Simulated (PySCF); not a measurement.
The cost of calculations on C3H8BNO

C3H8BNO (SMILES CC#[N+][BH2-]OC) has 14 atoms, and is taken here as neutral and with spin multiplicity 1. An NMR calculation at the PBE0/pcSseg-1 level (142 basis functions) finished in 13 s in PySCF, on 1 thread of an Arm Neoverse V1. Every run below took under a minute.

Neighbour distances include: C–O 1.39 Å, C–N 1.15 Å, B–O 1.44 Å, C–C 1.43 Å. NMR calculations, run with PySCF 2.14.0 (with in-house routines). Settings: pcSseg-1 (142 functions); density fitting. Each run used 1 thread of an Arm Neoverse V1.

Method  Mean C shielding (ppm)  Mean H shielding (ppm)  HOMO–LUMO gap (eV)  Wall time  Notes
OPBE    127.1                   28.57                   3.63                19 s
PW91    119.5                   28.54                   3.55                22 s       also field gradients and a triplet excitation
PBE0    124.9                   28.73                   6.04                13 s       also field gradients

No ratio to OPBE is drawn for PBE0, since the runs differ in settings.

Each time is the wall time of a single run on a host shared with other jobs, which makes it rough. The results hold for the settings shown, and need not be converged.
